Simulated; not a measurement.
# The cost of calculations on CH6AlFSi

CH6AlFSi (SMILES F[CH]([AlH2])[SiH3]) has 10 atoms, and is taken here as neutral and with spin multiplicity 3, which need not be its ground state. A run at the r²SCAN0-D4/cc-pVTZ level (212 basis functions) took 99 s, on 2 threads of an Arm Neoverse V1.

Neighbour distances include: Si–C 1.89 Å, Al–C 1.98 Å, C–F 1.41 Å, Si–H 1.49 Å. Single point with forces, run with an electronic-structure code. Settings: cc-pVTZ (212 functions); unrestricted. r²SCAN0-D4 took 99 s on 2 threads of an Arm Neoverse V1. Result: energy −673.20131 hartree, dipole 4.36 D.

Another geometry was used too. Neighbour distances include: Si–C 2.12 Å, Al–C 2.22 Å, C–F 1.58 Å, Si–H 1.66 to 1.67 Å. The geometry need not be a minimum. Single point with forces, computed with an electronic-structure code. Settings: aug-cc-pVDZ (154 functions); unrestricted. ωB97 took 91 s on 2 threads of an Arm Neoverse V1. Result: energy −673.15487 hartree, dipole 4.83 D.

The r²SCAN0-D4/cc-pVTZ run was launched with `dft run in.yaml --threads 2 --pin off --events-out ev --progress --plain --max-ram 4352MiB`.

Each time is the wall time of a single run on a shared host, where other jobs can slow it. The times of the program are those of a development build of December 2026. Unless noted, its times include a search for a lower state from other starts. The results hold for the settings shown, and need not be converged.
